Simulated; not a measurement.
# What r²SCAN and CCSD(T) cost for C3H2BrF

C3H2BrF (SMILES FC1=CC1Br) has 7 atoms, and is taken here as neutral and with spin multiplicity 1. A run at the CCSD(T)/def2-SVP level (98 basis functions) took 9.6 s, on 2 threads of an Intel Xeon at 2.7 GHz. Every run below took under ten seconds.

Neighbour distances: C–Br 1.99 Å, C–F 1.31 Å, C–C 1.31 to 1.51 Å, C–H 1.09 to 1.11 Å. Single points, computed with an electronic-structure code. Each run used 2 threads of an Intel Xeon at 2.7 GHz.
- MP2 (def2-TZVPP, 200 functions; 13 frozen orbitals): 5.4 s; energy −2787.58519 hartree, correlation energy −0.99401 hartree
- CCSD(T) (def2-SVP, 98 functions; 13 frozen orbitals): 9.6 s; energy −2786.87311 hartree, correlation energy −0.85249 hartree

No cost ratio is given, since the runs differ in settings.

Another geometry was used too. Neighbour distances: C–Br 1.97 Å, C–F 1.31 Å, C–C 1.30 to 1.51 Å, C–H 1.06 to 1.08 Å. Single point, computed with an electronic-structure code. Settings: def2-SVP (98 functions); no search from other starts. r²SCAN-D4 took 1.7 s on 2 threads of an Intel Xeon at 2.7 GHz. Result: energy −2788.82098 hartree.

The CCSD(T)/def2-SVP run was launched with `dft run input.yaml --threads 2 --pin off --max-ram 4350MiB --events-out events.jsonl --progress --plain --runs-dir runs`.

Times are wall-clock times, each measured once on a shared host, where other jobs can slow it. The times of the program are those of a development build of December 2026. Unless noted, its times include a search for a lower state from other starts. Results belong to these settings; their convergence is not shown here.
